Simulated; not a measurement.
C2H5F3Sn at 2 levels of theory: results, times and hardware

C2H5F3Sn has 11 atoms, and is taken here with a charge of −1 and with spin multiplicity 2. A run at the PBE0/def2-SVPD level (181 basis functions) finished in 6.3 s, on 2 threads of an Arm Neoverse V2. Every run below took under a minute.

Neighbour distances: Sn–F 1.90 Å, Sn–C 2.12 Å, C–C 1.52 Å, C–H 1.09 Å. Single point with forces, run with an electronic-structure code. Settings: x2c-TZVPPall (285 functions); unrestricted. B97 took 14 s on 4 threads of an Arm Neoverse V1. Result: energy −6555.70308 hartree.

Another geometry was used too. Neighbour distances: Sn–F 1.92 Å, Sn–C 2.13 Å, C–C 1.52 Å, C–H 1.10 Å. Single point, computed with an electronic-structure code. Settings: def2-SVPD (181 functions); unrestricted; no search from other starts; core potential. PBE0 took 6.3 s on 2 threads of an Arm Neoverse V2. Result: energy −592.50964 hartree.

The PBE0/def2-SVPD run was launched with:
    dft run input.yaml --threads 2 --pin off --max-ram 5220MiB --events-out events.jsonl --progress --plain --runs-dir runs

Times are wall-clock times, each measured once on a host shared with other jobs, which makes it rough. The times of the program are those of a development build of December 2026. Unless noted, its times include a search for a lower state from other starts. Results belong to these settings; their convergence is not shown here.
